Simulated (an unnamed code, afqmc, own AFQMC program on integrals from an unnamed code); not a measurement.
# BGeF at 11 levels of theory: results, times and hardware

BGeF has 3 atoms, and is taken here as neutral and with spin multiplicity 1. A run at the CCSD(T)/def2-QZVPP level (203 basis functions) took 51 s in the unnamed code, on 1 thread of an Arm Neoverse N1.

Neighbour distances: B–Ge 1.99 Å, B–F 1.28 Å. Single points, computed with the unnamed code.

| Method | Basis | Energy (hartree) | Correlation energy (hartree) | Wall time | Hardware | Notes |
| --- | --- | --- | --- | --- | --- | --- |
| PBE | cc-pVDZ (55 functions) | −2201.18456 | – | 8.0 s | 1 thread, Arm Neoverse V1 | unrestricted |
| r²SCAN | cc-pVDZ (55 functions) | −2201.56302 | – | 16 s | 1 thread, Arm Neoverse V1 | unrestricted |
| HF | cc-pVDZ (55 functions) | −2199.43758 | – | 2.7 s | 1 thread, Arm Neoverse V1 | unrestricted |
| B3LYP | cc-pVDZ (55 functions) | −2201.68007 | – | 7.5 s | 1 thread, Arm Neoverse V1 | unrestricted |
| PBE0 | cc-pVDZ (55 functions) | −2201.23730 | – | 8.0 s | 1 thread, Arm Neoverse V1 | unrestricted |
| ωB97M-V | cc-pVDZ (55 functions) | −2201.48391 | – | 22 s | 1 thread, Arm Neoverse V1 | unrestricted |
| B2PLYP | cc-pVDZ (55 functions) | −2201.11368 | – | 10 s | 1 thread, Arm Neoverse V1 | 16 frozen orbitals; unrestricted |
| MP2 | def2-SVP (60 functions) | −2199.40714 | −0.30838 | 6.0 s | 1 thread, Arm Neoverse V1 | 16 frozen orbitals; unrestricted; also forces |
| RPA@PBE | cc-pVDZ (55 functions) | −2199.91315 | −0.51170 | 11 s | 1 thread, Arm Neoverse V1 | 16 frozen orbitals; unrestricted |
| CCSD(T) | cc-pVDZ (55 functions) | −2199.76454 | −0.36034 | 2.7 s | 1 thread, Arm Neoverse V1 | 16 frozen orbitals; also forces |
| CCSD(T) | def2-QZVPP (203 functions) | −2200.01817 | −0.48266 | 51 s | 1 thread, Arm Neoverse N1 | 16 frozen orbitals |

No ratio to PBE/cc-pVDZ is drawn for the higher levels, because of different hardware or settings or searches for a lower state. ⟨S²⟩ of the unrestricted determinant reaches 1.01, against 0.00 for a pure spin state.

The geometry is the same as above. Single point, computed with afqmc (an in-house AFQMC program). Settings: cc-pVDZ (55 functions); 14 correlated electrons; integrals made beforehand. AFQMC/HF (phaseless, with the HF trial state; statistical error 3.80 millihartree) result: energy −2199.76785 hartree.

The CCSD(T)/def2-QZVPP run was launched with `dft run in.yaml --threads 1 --pin off --events-out ev --progress --plain --max-ram 2393MiB`.

Each time is the wall time of a single run on a host shared with other jobs, which makes it rough. The unnamed code was a development build of December 2026, and later builds may differ in speed. Unless noted, its times include a search for a lower state from other starts. The results hold for the settings shown, and need not be converged.
